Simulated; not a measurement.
# VGe64 at 2 levels of theory: results, times and hardware

The system is a supercell of composition VGe64. A run at the HSE06 level (65 atoms, 1×1×1 shifted k mesh) finished in 2.9 min, on one NVIDIA GB300 GPU and 8 threads of an Arm Neoverse V2.

Cell: 65 atoms, edges of 11.351 Å, angles of 90°, 22.50 Å³ per atom. Single point with forces, populations and analysis of states, computed with an electronic-structure code. Settings: plane waves to 420 eV with PAW; a 1×1×1 shifted k mesh; spin-polarised; symmetry off; total moment held. HSE06 took 2.9 min on one NVIDIA GB300 GPU and 8 threads of an Arm Neoverse V2. Result: largest force 0.315 eV/Å.

At one k point in this cell, the results of HSE06 may be off.

Starting cell: 65 atoms, edges of 11.351 Å, angles of 90°, 22.50 Å³ per atom. Its atoms' positions may differ from those above. Relaxation of the atoms, run with an electronic-structure code. Further output: populations. Settings: plane waves to 420 eV with PAW; a 1×1×1 shifted k mesh; spin-polarised; symmetry off. PBEsol took 18 s on one NVIDIA GB300 GPU and 8 threads of an Arm Neoverse V2. Result: gap 0.15 eV, net moment 3.00 μB.

The HSE06 run was launched with `dft run in.yaml --threads 8 --pin off --max-ram 118750MiB --runs-dir r --events-out ev --progress --plain --backend cuda --devices 0,`.

Each time is the wall time of a single run on a host shared with other jobs, which makes it rough. Other jobs may have used the GPU too. The times of the program are those of a development build of December 2026. With spin, its times can include a search for a lower state. Gaps lie between the cell's highest filled and lowest empty level on the k mesh. The results hold for the settings shown, and need not be converged.
